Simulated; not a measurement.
How long does PBE0 take for NbOCl3?

NbOCl3 has 5 atoms, and is taken here as neutral and with spin multiplicity 3, which need not be its ground state. A run at the PBE0-D4/def2-TZVP level (182 basis functions) took 33 s, on 4 threads of an Arm Neoverse V2.

Neighbour distances: Nb–Cl 2.29 Å, Nb–O 1.70 Å. Single points, run with an electronic-structure code. Settings: def2-TZVP (182 functions); unrestricted; no search from other starts; core potential. Hardware for each run: 4 threads of an Arm Neoverse V2.

Method     Energy (hartree)  Wall time  Notes
PBE-D4     −1512.40565       11 s       started from an earlier run
r²SCAN-D4  −1512.91439       29 s       started from an earlier run
PBE0-D4    −1512.45087       33 s

No ratio to PBE-D4 is drawn for r²SCAN-D4 or PBE0-D4, because of different settings or a start from an earlier run.

The PBE0-D4 run was launched with:
    dft run in.yaml --threads 4 --pin off --events-out ev --progress --plain --max-ram 3916MiB

Times are wall-clock times, each measured once on a shared host, where other jobs can slow it. The program was a development build of December 2026, and later builds may differ in speed. Results belong to these settings; their convergence is not shown here.
